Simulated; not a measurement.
# InGa3N4 at 4 levels of theory: results, times and hardware

The system is a crystal of composition InGa3N4. A run at the HSE06 level (8 atoms, 6×6×6 k mesh) needed 6.0 min, on 4 threads of an Arm Neoverse V1.

Cell: 8 atoms, space group R3m, edges of 10.910 Å, angles of 17.2°, 12.39 Å³ per atom. Single points with forces, stress and bands on a path, run with an electronic-structure code. Settings: no spin polarisation. Hardware for each run: 4 threads of an Arm Neoverse V1.

| Method | Basis | k mesh | Gap (eV) | Pressure (GPa) | Largest force (eV/Å) | Wall time | Notes |
| --- | --- | --- | --- | --- | --- | --- | --- |
| PBE | PAW, 420 eV | 10×10×10 | 0.61 | 5.5 | 0.118 | 21 s | also fields on a grid |
| r²SCAN | PAW, 500 eV | 10×10×10 | 0.94 | 0.0 | 0.003 | 35 s |  |
| HSE06 | PAW, 420 eV | 6×6×6 | 1.71 | −0.5 | 0.219 | 6.0 min | also fields on a grid |
| PBE0 | PAW, 420 eV | 6×6×6 | 2.38 | −0.7 | 0.222 | 5.7 min |  |

No ratio to PBE is drawn for r²SCAN, HSE06 or PBE0, since the runs differ in settings.

Starting cell: 8 atoms, space group R3m, edges of 11.020 Å, angles of 17.2°, 12.80 Å³ per atom. Relaxation of cell and atoms, computed with an electronic-structure code. Settings: plane waves to 500 eV with PAW; an 8×8×8 k mesh; no spin polarisation. r²SCAN took 81 s on 4 threads of an Arm Neoverse V1. Result: relaxed volume 12.39 Å³/atom, gap 0.94 eV.

The HSE06 run was launched with `dft run input.yaml --threads 4 --pin off --max-ram 6451MiB --backend cpu --events-out ev --progress --plain --runs-dir out`.

Times are wall-clock times, each measured once on a host shared with other jobs, which makes it rough. The times of the program are those of a development build of December 2026. Gaps are read on the k mesh, which can miss the band edges. The results hold for the settings shown, and need not be converged.
